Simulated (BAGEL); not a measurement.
# CH3FO2S at 3 levels of theory: results, times and hardware

CH3FO2S (SMILES O=[SH](=O)CF) has 8 atoms, and is taken here as neutral and with spin multiplicity 1. A run at the B3LYP/def2-SVP level (89 basis functions) finished in 14 s in BAGEL, on 1 thread of an Intel Xeon Platinum 8259CL (Cascade Lake). Every run below took under a minute.

Neighbour distances include: S–O 1.43 Å, C–S 1.84 Å, C–F 1.35 Å, S–H 1.39 Å. Single points, computed with BAGEL 1.2.2. Settings: def2-SVP (89 functions); density fitting with qzvpp-jkfit. Hardware for each run: 1 thread of an Intel Xeon Platinum 8259CL (Cascade Lake).
- HF: 3.3 s; energy −685.81505 hartree, HOMO–LUMO gap 16.24 eV, dipole 3.56 D
- B3LYP: 14 s; energy −687.93732 hartree, HOMO–LUMO gap 8.29 eV, dipole 2.99 D
- PBE0: 15 s; energy −687.49401 hartree, HOMO–LUMO gap 8.84 eV, dipole 3.03 D

At the same numerical settings on the same kind of machine, PBE0 took about 4.4 times as long as HF.

The B3LYP run was launched with `BAGEL_NUM_THREADS=1 BAGEL input.json > input.out`.

Each time is the wall time of a single run on a shared host, where other jobs can slow it. Results belong to these settings; their convergence is not shown here.
